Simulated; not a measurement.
How long does B3LYP take for BH5O2?

BH5O2 has 8 atoms, and is taken here as neutral and with spin multiplicity 1. A geometry optimisation at the B3LYP-D4/def2-SVP level (67 basis functions) took 34 s, on 1 thread of an Arm Neoverse V2. Every run below took under a minute.

Neighbour distances at the start: B–O 1.35 Å, O–H 0.97 to 0.98 Å, B–H 1.20 Å. No bond of normal length joins BH3O and H2O, which come within 1.87 Å. Geometry optimisation, run with an electronic-structure code. Settings: def2-SVP (67 functions). B3LYP-D4 took 34 s on 1 thread of an Arm Neoverse V2. Result: energy −178.20845 hartree, dipole 3.67 D.

Neighbour distances at the start: B–O 1.36 Å, O–H 0.97 to 0.99 Å, B–H 1.20 Å. No bond of normal length joins BH3O and H2O, which come within 1.87 Å. Geometry optimisation, computed with an electronic-structure code. Settings: 6-31G* (55 functions). r²SCAN-D4 took 25 s on 1 thread of an Arm Neoverse V2. Result: energy −178.21695 hartree, dipole 2.31 D.

The B3LYP-D4/def2-SVP run was launched with:
    dft run input.yaml --threads 1 --pin off --max-ram 2048MiB --backend cpu --events-out ev --progress --plain --runs-dir out

Times are wall-clock times, each measured once on a shared host, where other jobs can slow it. The program was a development build of December 2026, and later builds may differ in speed. Unless noted, its times include a search for a lower state from other starts. The results hold for the settings shown, and need not be converged.
